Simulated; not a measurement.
# C2O2S at 2 levels of theory: results, times and hardware

C2O2S (SMILES O=c1sc1=O) has 5 atoms, and is taken here as neutral and with spin multiplicity 3, which need not be its ground state. A run at the PBE0/def2-TZVPD level (200 basis functions) finished in 18 s, on 1 thread of an Arm Neoverse V2. Every run below took under a minute.

Neighbour distances: C–S 1.83 Å, C–O 1.19 Å, C–C 1.44 Å. Single point, computed with an electronic-structure code. Settings: def2-TZVPD (200 functions); unrestricted. PBE0 took 18 s on 1 thread of an Arm Neoverse V2. Result: energy −624.43852 hartree.

Another geometry was used too. Neighbour distances: C–S 1.80 Å, C–O 1.18 Å, C–C 1.41 Å. Single point, computed with an electronic-structure code. Settings: def2-SVP (74 functions); unrestricted; no search from other starts. r²SCAN-D4 took 3.0 s on 1 thread of an Arm Neoverse V2. Result: energy −624.28131 hartree.

The PBE0/def2-TZVPD run was launched with `dft run input.yaml --threads 1 --pin off --max-ram 2610MiB --events-out events.jsonl --progress --plain --runs-dir runs`.

Times are wall-clock times, each measured once on a host shared with other jobs, which makes it rough. The program was a development build of December 2026, and later builds may differ in speed. Unless noted, its times include a search for a lower state from other starts. The results hold for the settings shown, and need not be converged.
